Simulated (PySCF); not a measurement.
# How long does HSE06 take for C5H5NS?

C5H5NS (SMILES Sc1ccccn1) has 12 atoms, and is taken here as neutral and with spin multiplicity 1. A run at the HSE06/def2-TZVP level (253 basis functions) finished in 37 s in PySCF, on 1 thread of an Arm Neoverse V1. Every run below took under a minute.

Neighbour distances include: C–S 1.77 Å, C–N 1.33 Å, C–C 1.39 to 1.40 Å, S–H 1.35 Å. Single points, run with PySCF 2.14.0 (with in-house routines). Settings: def2-TZVP (253 functions); density fitting. Hardware for each run: 1 thread of an Arm Neoverse V1.

| Method | Energy (hartree) | HOMO–LUMO gap (eV) | Dipole (D) | Wall time |
| --- | --- | --- | --- | --- |
| LDA | −643.01700 | 3.68 | 1.78 | 28 s |
| BLYP-D3(BJ) | −646.51517 | 3.75 | 1.76 | 34 s |
| HF | −644.32448 | 11.36 | 2.12 | 6.0 s |
| HSE06 | −646.18768 | 4.91 | 1.89 | 37 s |
| PBE0-D3(BJ) | −646.15996 | 5.68 | 1.89 | 16 s |

With matching settings and hardware, PBE0-D3(BJ) took about 0.57 times as long as LDA. A ratio under one can come from fewer iterations or a quieter host.

Each time is the wall time of a single run on a shared host, where other jobs can slow it. The results hold for the settings shown, and need not be converged.
